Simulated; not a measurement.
# Ga32P31Cl at 2 levels of theory: results, times and hardware

The system is a supercell of composition Ga32P31Cl with a charge of −1 per cell. A run at the HSE06 level (64 atoms, 1×1×1 shifted k mesh) took 43 s, on one NVIDIA GB200 GPU and 8 threads of an Arm Neoverse V2.

Cell: 64 atoms, edges of 10.877 Å, angles of 90°, 20.11 Å³ per atom. Single point with forces, populations and analysis of states, computed with an electronic-structure code. Settings: plane waves to 420 eV with PAW; a 1×1×1 shifted k mesh; spin-polarised; symmetry off. HSE06 took 43 s on one NVIDIA GB200 GPU and 8 threads of an Arm Neoverse V2. Result: largest force 0.049 eV/Å.

At one k point in this cell, the results of HSE06 may be off.

Starting cell: 64 atoms, edges of 10.877 Å, angles of 90°, 20.11 Å³ per atom. Its atoms' positions may differ from those above. Relaxation of the atoms, run with an electronic-structure code. Further output: populations. Settings: plane waves to 420 eV with PAW; a 1×1×1 shifted k mesh; spin-polarised; symmetry off. PBEsol took 6.7 s on one NVIDIA GB200 GPU and 8 threads of an Arm Neoverse V2. Result: gap 0.07 eV, net moment 0.95 μB.

The HSE06 run was launched with `dft run in.yaml --threads 8 --pin off --max-ram 118750MiB --runs-dir r --events-out ev --progress --plain --backend cuda --devices 0, --max-vram 170GiB`.

Times are wall-clock times, each measured once on a host shared with other jobs, which makes it rough. Other jobs may have used the GPU too. The program was a development build of December 2026, and later builds may differ in speed. With spin, its times can include a search for a lower state. Gaps lie between the cell's highest filled and lowest empty level on the k mesh. The results hold for the settings shown, and need not be converged.
